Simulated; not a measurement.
# The cost of calculations on C6H7N

C6H7N has 14 atoms, and is taken here with a charge of +1 and with spin multiplicity 2. A run at the CCSD(T)/def2-TZVPP level (315 basis functions) needed 26 s, on one NVIDIA H100 GPU and 2 threads of an AMD EPYC 7R13 (Zen 3). Every run below took under a minute.

Neighbour distances: C–N 1.15 Å, C–C 1.33 to 1.55 Å, C–H 1.08 to 1.10 Å. Single points, run with an electronic-structure code. Settings: unrestricted. Each one ran with one NVIDIA H100 GPU and 2 threads of an AMD EPYC 7R13 (Zen 3).

| Method | Basis | Energy (hartree) | Correlation energy (hartree) | Wall time | Notes |
| --- | --- | --- | --- | --- | --- |
| PBE-D4 | def2-TZVPP (315 functions) | −286.95503 | – | 7.0 s |  |
| r²SCAN-D4 | def2-TZVPP (315 functions) | −287.14801 | – | 7.0 s |  |
| B3LYP-D4 | def2-TZVPP (315 functions) | −287.33583 | – | 4.6 s |  |
| PBE0-D4 | def2-TZVPP (315 functions) | −286.97539 | – | 4.0 s |  |
| ωB97M-V | def2-TZVPP (315 functions) | −287.19568 | – | 5.5 s |  |
| B2PLYP | def2-TZVPP (315 functions) | −287.06017 | – | 4.0 s | 7 frozen orbitals |
| MP2 | def2-QZVPP (609 functions) | −286.66984 | −1.16138 | 13 s | 7 frozen orbitals |
| CCSD(T) | def2-TZVPP (315 functions) | −286.68736 | −1.19086 | 26 s | 7 frozen orbitals |

No ratio to PBE-D4/def2-TZVPP is drawn for the higher levels, because of different settings or searches for a lower state.

The CCSD(T)/def2-TZVPP run was launched with `dft run in.yaml --threads 2 --pin off --events-out ev --progress --plain --max-ram 22528MiB --backend cuda --devices 0, --max-vram 18GiB`.

Times are wall-clock times, each measured once on a shared host, where other jobs can slow it. Other jobs may have used the GPU too. The times of the program are those of a development build of December 2026. Unless noted, its times include a search for a lower state from other starts. Results belong to these settings; their convergence is not shown here.
